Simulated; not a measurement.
The cost of calculations on C4H12ClHfNO2

C4H12ClHfNO2 has 21 atoms, and is taken here with a charge of +1 and with spin multiplicity 2. A run at the RPA@HF/x2c-TZVPPall level (524 basis functions) finished in 15 s, on one NVIDIA H100 GPU and 4 threads of an AMD EPYC 7R13 (Zen 3). Every run below took under a minute.

Neighbour distances include: Hf–Cl 2.16 Å, Hf–O 1.88 to 1.99 Å, Hf–N 2.09 Å, C–O 1.45 Å. No bond of normal length joins C4H11ClHfNO2 and H, which come within 1.35 Å. The geometry need not be a minimum. Single point, computed with an electronic-structure code. Settings: x2c-TZVPPall (524 functions); unrestricted. RPA@HF (no frozen orbitals) took 15 s on one NVIDIA H100 GPU and 4 threads of an AMD EPYC 7R13 (Zen 3). Result: energy −15901.86213 hartree, correlation energy −3.00984 hartree.

Another geometry was used too. Neighbour distances include: Hf–Cl 2.39 Å, Hf–O 1.91 to 1.93 Å, Hf–N 2.03 Å, Hf–C 3.06 to 3.11 Å. Single point with forces, computed with an electronic-structure code. Settings: def2-mTZVPP (271 functions); unrestricted; core potential. SVWN5 took 7.5 s on one NVIDIA H100 GPU and 4 threads of an AMD EPYC 7R13 (Zen 3). Result: energy −868.54133 hartree.

The RPA@HF/x2c-TZVPPall run was launched with:
    dft run in.yaml --threads 4 --pin off --events-out ev --progress --plain --max-ram 46080MiB --backend cuda --devices 0, --max-vram 37GiB

Each time is the wall time of a single run on a host shared with other jobs, which makes it rough. Other jobs may have used the GPU too. The times of the program are those of a development build of December 2026. Unless noted, its times include a search for a lower state from other starts. Results belong to these settings; their convergence is not shown here.
